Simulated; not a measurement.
# InGeSi2H: results and run times by method

InGeSi2H (SMILES [Si]1=[Si]2[InH][Ge]=12) has 5 atoms, and is taken here as neutral and with spin multiplicity 1. A run at the r²SCAN-D4/def2-SVP level (99 basis functions) took 1.8 s, on 1 thread of an Intel Xeon 6975P-C (Granite Rapids).

Neighbour distances include: In–Ge 2.80 Å, In–Si 2.86 Å, Ge–Si 2.34 to 2.77 Å, Si–Si 2.25 Å. Single points, run with an electronic-structure code. Each run used 1 thread of an Intel Xeon 6975P-C (Granite Rapids).

| Method | Basis | Energy (hartree) | HOMO–LUMO gap (eV) | Wall time | Notes |
| --- | --- | --- | --- | --- | --- |
| r²SCAN-D4 | def2-SVP (99 functions) | −2846.24614 | 2.24 | 1.8 s | no search from other starts; core potential |
| HF | STO-3G (64 functions) | −8306.20676 | – | 2.9 s |  |

No ratio is drawn from the two times, since the runs differ in settings.

The r²SCAN-D4/def2-SVP run was launched with `dft run input.yaml --threads 1 --pin off --max-ram 2610MiB --events-out events.jsonl --progress --plain --runs-dir runs`.

Times are wall-clock times, each measured once on a shared host, where other jobs can slow it. The times of the program are those of a development build of December 2026. Unless noted, its times include a search for a lower state from other starts. Results belong to these settings; their convergence is not shown here.
